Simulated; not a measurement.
What PBE and HSE06 cost for Ga48N47

The system is a supercell of composition Ga48N47 with a charge of −1 per cell. A run at the HSE06 level (95 atoms, 1×1×1 k mesh) finished in 50 s, on one NVIDIA H100 GPU and 4 threads of an AMD EPYC 7R13 (Zen 3). Every run below took under five minutes.

Cell: 95 atoms, edges of 9.548, 11.025 and 10.371 Å, angles of 90°, 11.49 Å³ per atom. Single points with forces, populations and analysis of states, run with an electronic-structure code. Settings: no spin polarisation. Each run used one NVIDIA H100 GPU and 4 threads of an AMD EPYC 7R13 (Zen 3).

Method  Basis        k mesh         Gap (eV)  Largest force (eV/Å)  Wall time  Notes
LDA     PAW, 420 eV  1×1×1 shifted  1.02      0.155                 4.3 s      symmetry off
PBE     PAW, 420 eV  1×1×1 shifted  1.04      0.152                 4.4 s      symmetry off
r²SCAN  PAW, 500 eV  1×1×1 shifted  1.26      0.124                 8.9 s      symmetry off
HSE06   PAW, 420 eV  1×1×1          1.00      0.245                 50 s
PBE0    PAW, 420 eV  1×1×1 shifted  2.45      0.197                 66 s       symmetry off

No ratio to PBE is drawn for r²SCAN, HSE06 or PBE0, because of different settings or a GPU on a shared host. From PBE to PBE0 the gap goes from 1.04 to 2.45 eV.

The HSE06 run was launched with:
    dft run in.yaml --threads 4 --pin off --max-ram 42750MiB --runs-dir r --events-out ev --progress --plain --backend cuda --devices 0, --max-vram 37GiB

Times are wall-clock times, each measured once on a shared host, where other jobs can slow it. Other jobs may have used the GPU too. The program was a development build of December 2026, and later builds may differ in speed. Gaps lie between the cell's highest filled and lowest empty level on the k mesh. The results hold for the settings shown, and need not be converged.
